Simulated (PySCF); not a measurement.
# C8H12O3: results and run times by method

C8H12O3 (SMILES CC(=O)OC1CCCC2OC12) has 23 atoms, and is taken here as neutral and with spin multiplicity 1. An NMR calculation at the PBE0/6-31G* level (178 basis functions) took 45 s in PySCF, on 1 thread of an Arm Neoverse V1. Every run below took under five minutes.

Neighbour distances: C–O 1.20 to 1.43 Å, C–C 1.47 to 1.53 Å, C–H 1.09 to 1.10 Å. NMR calculations, run with PySCF 2.14.0 (with in-house routines). Settings: 6-31G* (178 functions); density fitting. Hardware for each run: 1 thread of an Arm Neoverse V1.
- KT3: 65 s; mean C shielding 140.8 ppm, mean H shielding 30.27 ppm, HOMO–LUMO gap 5.61 eV
- PBE0 (also field gradients and fields on a grid): 45 s; mean C shielding 142.9 ppm, mean H shielding 30.14 ppm, HOMO–LUMO gap 8.18 eV

No cost ratio is given, since the runs differ in settings.

Times are wall-clock times, each measured once on a host shared with other jobs, which makes it rough. Results belong to these settings; their convergence is not shown here.
